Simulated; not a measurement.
C2H9O2PSi: results and run times by method

C2H9O2PSi (SMILES CC[Si](O)(O)P) has 15 atoms, and is taken here as neutral and with spin multiplicity 1. A run at the CCSD(T)/def2-SVP level (137 basis functions) took 62 s, on 2 threads of an Arm Neoverse N1. Every run below took under five minutes.

Neighbour distances include: Si–P 2.27 Å, Si–O 1.69 Å, Si–C 1.88 Å, C–C 1.54 Å. Single points, computed with an electronic-structure code. Each one ran with 2 threads of an Arm Neoverse N1.

Method   Basis                       Energy (hartree)  Correlation energy (hartree)  Wall time  Notes
MP2      def2-TZVPP (334 functions)  −861.73074        −1.11658                      26 s       14 frozen orbitals
CCSD(T)  def2-SVP (137 functions)    −861.07826        −0.97437                      62 s       14 frozen orbitals

No cost ratio is given, since the runs differ in settings.

Another geometry was used too. Neighbour distances include: Si–P 2.24 Å, Si–O 1.63 Å, Si–C 1.91 Å, C–C 1.53 Å. Single point, computed with an electronic-structure code. Settings: def2-SVP (137 functions); no search from other starts. r²SCAN-D4 took 5.7 s on 2 threads of an Arm Neoverse N1. Result: energy −862.47753 hartree.

The CCSD(T)/def2-SVP run was launched with:
    dft run input.yaml --threads 2 --pin off --max-ram 5220MiB --events-out events.jsonl --progress --plain --runs-dir runs

Times are wall-clock times, each measured once on a shared host, where other jobs can slow it. The times of the program are those of a development build of December 2026. Unless noted, its times include a search for a lower state from other starts. Results belong to these settings; their convergence is not shown here.
